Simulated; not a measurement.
# Si4H13O2F at 12 levels of theory: results, times and hardware

Si4H13O2F has 20 atoms, and is taken here as neutral and with spin multiplicity 1. A run at the CCSD(T)/def2-TZVPP level (443 basis functions) took 27 s, on one NVIDIA H100 GPU and 4 threads of an AMD EPYC 7R13 (Zen 3). Every run below took under a minute.

Neighbour distances: Si–Si 2.35 Å, Si–F 1.62 Å, Si–H 1.49 Å, O–H 0.96 to 0.97 Å. No bond of normal length joins Si4H9F, H2O and H2O, which come within 1.83 Å. The geometry need not be a minimum. Single points, run with an electronic-structure code.

| Method | Basis | Energy (hartree) | Correlation energy (hartree) | HOMO–LUMO gap (eV) | Wall time | Hardware | Notes |
| --- | --- | --- | --- | --- | --- | --- | --- |
| BLYP-D4 | def2-TZVPP (443 functions) | −1416.25998 | – | – | 2.8 s | 1 × NVIDIA H100 + 4 threads, AMD EPYC 7R13 (Zen 3) |  |
| PBE-D4 | def2-TZVPP (443 functions) | −1415.43553 | – | – | 2.8 s | 1 × NVIDIA H100 + 4 threads, AMD EPYC 7R13 (Zen 3) |  |
| B97M-V | def2-TZVPP (443 functions) | −1415.91912 | – | – | 5.5 s | 1 × NVIDIA H100 + 4 threads, AMD EPYC 7R13 (Zen 3) |  |
| r²SCAN-D4 | def2-TZVPP (443 functions) | −1416.07326 | – | – | 3.9 s | 1 × NVIDIA H100 + 4 threads, AMD EPYC 7R13 (Zen 3) |  |
| HF | STO-3G (64 functions) | −1395.67312 | – | – | 0.92 s | 4 threads, AMD EPYC 7R13 (Zen 3) |  |
| B3LYP-D4 | def2-TZVPP (443 functions) | −1416.42284 | – | – | 2.7 s | 1 × NVIDIA H100 + 4 threads, AMD EPYC 7R13 (Zen 3) |  |
| PBE0-D4 | def2-TZVPP (443 functions) | −1415.55683 | – | 6.37 | 3.6 s | 1 × NVIDIA H100 + 4 threads, AMD EPYC 7R13 (Zen 3) |  |
| ωB97M-V | def2-TZVPP (443 functions) | −1416.10137 | – | – | 4.3 s | 1 × NVIDIA H100 + 4 threads, AMD EPYC 7R13 (Zen 3) |  |
| B2PLYP | def2-TZVPP (443 functions) | −1415.64667 | – | – | 3.9 s | 1 × NVIDIA H100 + 4 threads, AMD EPYC 7R13 (Zen 3) | 23 frozen orbitals |
| MP2 | def2-QZVPP (841 functions) | −1414.11649 | −1.39146 | – | 10 s | 1 × NVIDIA H100 + 4 threads, AMD EPYC 7R13 (Zen 3) | 23 frozen orbitals |
| RPA@PBE | def2-TZVPP (443 functions) | −1414.77643 | −2.20727 | – | 6.5 s | 1 × NVIDIA H100 + 4 threads, AMD EPYC 7R13 (Zen 3) | 23 frozen orbitals |
| CCSD(T) | def2-TZVPP (443 functions) | −1414.09999 | −1.42262 | – | 27 s | 1 × NVIDIA H100 + 4 threads, AMD EPYC 7R13 (Zen 3) | 23 frozen orbitals |

No ratio to PBE-D4/def2-TZVPP is drawn for the higher levels, because of different settings or a GPU on a shared host.

The CCSD(T)/def2-TZVPP run was launched with `dft run in.yaml --threads 4 --pin off --events-out ev --progress --plain --max-ram 46080MiB --backend cuda --devices 0, --max-vram 37GiB`.

Times are wall-clock times, each measured once on a shared host, where other jobs can slow it. Other jobs may have used the GPU too. The program was a development build of December 2026, and later builds may differ in speed. Unless noted, its times include a search for a lower state from other starts. Results belong to these settings; their convergence is not shown here.
